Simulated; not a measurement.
# Timings for ZnSnP2: PBEsol and HSE06

The system is a periodic cell of composition ZnSnP2. A run at the HSE06 level (64 atoms, 1×1×1 k mesh) finished in 39 s, on one NVIDIA GB300 GPU and 8 threads of an Arm Neoverse V2. Every run below took under a minute.

Cell: 64 atoms, space group P1, edges of 11.244, 11.244 and 11.281 Å, angles of 90°, 22.28 Å³ per atom. Single points with forces, populations and analysis of states, run with an electronic-structure code. Settings: plane waves to 420 eV with PAW; a 1×1×1 k mesh; no spin polarisation. Each one ran with one NVIDIA GB300 GPU and 8 threads of an Arm Neoverse V2.

| Method | Gap (eV) | Largest force (eV/Å) | Wall time | Notes |
| --- | --- | --- | --- | --- |
| PBEsol | 0.36 | 7.419 | 4.2 s | also stress |
| HSE06 | 1.12 | 7.753 | 39 s |  |

No cost ratio is given, since the runs differ in settings. From PBEsol to HSE06 the gap goes from 0.36 to 1.12 eV. The forces show that the atoms are well away from equilibrium.

The HSE06 run was launched with `dft run in.yaml --threads 8 --pin off --max-ram 118750MiB --runs-dir r --events-out ev --progress --plain --backend cuda --devices 0,`.

Times are wall-clock times, each measured once on a host shared with other jobs, which makes it rough. Other jobs may have used the GPU too. The times of the program are those of a development build of December 2026. Gaps are read on the k mesh, which can miss the band edges. The results hold for the settings shown, and need not be converged.
